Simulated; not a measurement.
# How long does HSE06 take for Li31AlF32?

The system is a supercell of composition Li31AlF32 with a charge of +2 per cell. A run at the HSE06 level (64 atoms, 1×1×1 shifted k mesh) finished in 75 s, on 7 threads of an Arm Neoverse V2.

Cell: 64 atoms, edges of 8.015 Å, angles of 90°, 8.05 Å³ per atom. Single point with forces, populations and analysis of states, computed with an electronic-structure code. Settings: plane waves to 420 eV with PAW; a 1×1×1 shifted k mesh; no spin polarisation; symmetry off. HSE06 took 75 s on 7 threads of an Arm Neoverse V2. Result: gap 11.44 eV, largest force 0.185 eV/Å.

Starting cell: 64 atoms, edges of 8.015 Å, angles of 90°, 8.05 Å³ per atom. Its atoms' positions may differ from those above. Relaxation of the atoms, run with an electronic-structure code. Further output: populations. Settings: plane waves to 420 eV with PAW; a 1×1×1 shifted k mesh; no spin polarisation; symmetry off. PBEsol took 17 s on 7 threads of an Arm Neoverse V2. Result: gap 8.94 eV.

The HSE06 run was launched with `dft run in.yaml --threads 7 --pin off --max-ram 13300MiB --runs-dir r --events-out ev --progress --plain`.

Each time is the wall time of a single run on a host shared with other jobs, which makes it rough. The program was a development build of December 2026, and later builds may differ in speed. Gaps lie between the cell's highest filled and lowest empty level on the k mesh. The 1×1×1 mesh is coarse, and a denser one would cost more. Results belong to these settings; their convergence is not shown here.
